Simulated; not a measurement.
# How long does r²SCAN take for GeSi2H6?

GeSi2H6 (SMILES [SiH][GeH2][SiH3]) has 9 atoms, and is taken here as neutral and with spin multiplicity 1. A run at the r²SCAN-D4/def2-SVP level (98 basis functions) finished in 1.5 s, on 2 threads of an Intel Xeon at 2.7 GHz. Every run below took under ten seconds.

Neighbour distances: Ge–Si 2.36 to 2.37 Å, Ge–H 1.54 Å, Si–H 1.46 to 1.50 Å. Single points, run with an electronic-structure code. Each run used 2 threads of an Intel Xeon at 2.7 GHz.
- r²SCAN-D4 (def2-SVP, 98 functions; no search from other starts): 1.5 s; energy −2659.00744 hartree
- HF (STO-3G, 42 functions): 0.41 s; energy −2626.40832 hartree

No ratio is drawn from the two times, since the runs differ in settings.

The r²SCAN-D4/def2-SVP run was launched with `dft run input.yaml --threads 2 --pin off --max-ram 4350MiB --events-out events.jsonl --progress --plain --runs-dir runs`.

Each time is the wall time of a single run on a shared host, where other jobs can slow it. The times of the program are those of a development build of December 2026. Unless noted, its times include a search for a lower state from other starts. Results belong to these settings; their convergence is not shown here.
